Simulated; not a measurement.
# C3H9F4NSn at 10 levels of theory: results, times and hardware

C3H9F4NSn has 18 atoms, and is taken here as neutral and with spin multiplicity 1. A run at the CCSD(T)/def2-TZVPP level took 31 s, on one NVIDIA H100 GPU and 4 threads of an AMD EPYC 7R13 (Zen 3).

Neighbour distances: Sn–F 1.92 to 1.94 Å, Sn–N 2.28 Å, C–N 1.47 Å, C–H 1.10 Å. Single points, computed with an electronic-structure code. Settings: def2-TZVPP; core potential.

| Method | Energy (hartree) | Dipole (D) | Wall time | Hardware | Notes |
| --- | --- | --- | --- | --- | --- |
| LDA | −784.11369 | 6.98 | 1.9 s | 8 threads, Intel Xeon 6975P-C (Granite Rapids) | also forces |
| PBE-D4 | −787.95860 | 6.85 | 2.6 s | 8 threads, Intel Xeon 6975P-C (Granite Rapids) | also forces |
| B97M-V | −788.41520 | 6.81 | 7.2 s | 8 threads, Intel Xeon 6975P-C (Granite Rapids) | also forces |
| r²SCAN-D4 | −788.38256 | 7.00 | 3.9 s | 8 threads, Intel Xeon 6975P-C (Granite Rapids) | also forces |
| B3LYP-D4 | −788.66016 | 7.02 | 5.5 s | 8 threads, Intel Xeon 6975P-C (Granite Rapids) | also forces |
| PBE0-D4 | −787.98056 | 7.04 | 5.7 s | 8 threads, Intel Xeon 6975P-C (Granite Rapids) | also forces |
| ωB97M-V | −788.32819 | 6.96 | 10 s | 8 threads, Intel Xeon 6975P-C (Granite Rapids) | also forces |
| B2PLYP | −787.98457 | – | 8.1 s | 8 threads, Intel Xeon 6975P-C (Granite Rapids) |  |
| MP2 | −786.86413 | – | 7.3 s | 8 threads, Intel Xeon 6975P-C (Granite Rapids) |  |
| CCSD(T) | −786.96244 | – | 31 s | 1 × NVIDIA H100 + 4 threads, AMD EPYC 7R13 (Zen 3) |  |

On like hardware and at like settings, r²SCAN-D4 took about 1.5 times as long as PBE-D4, and ωB97M-V about 4.0 times. No ratio to PBE-D4 is drawn for B2PLYP, MP2 or CCSD(T), since the runs differ in hardware or settings.

The MP2 run was launched with `dft run input.yaml --threads 8 --pin off --max-ram 18432MiB --backend cpu --events-out ev --progress --plain --runs-dir out`.

Each time is the wall time of a single run on a host shared with other jobs, which makes it rough. Other jobs may have used the GPU too. The program was a development build of December 2026, and later builds may differ in speed. Unless noted, its times include a search for a lower state from other starts. Results belong to these settings; their convergence is not shown here.
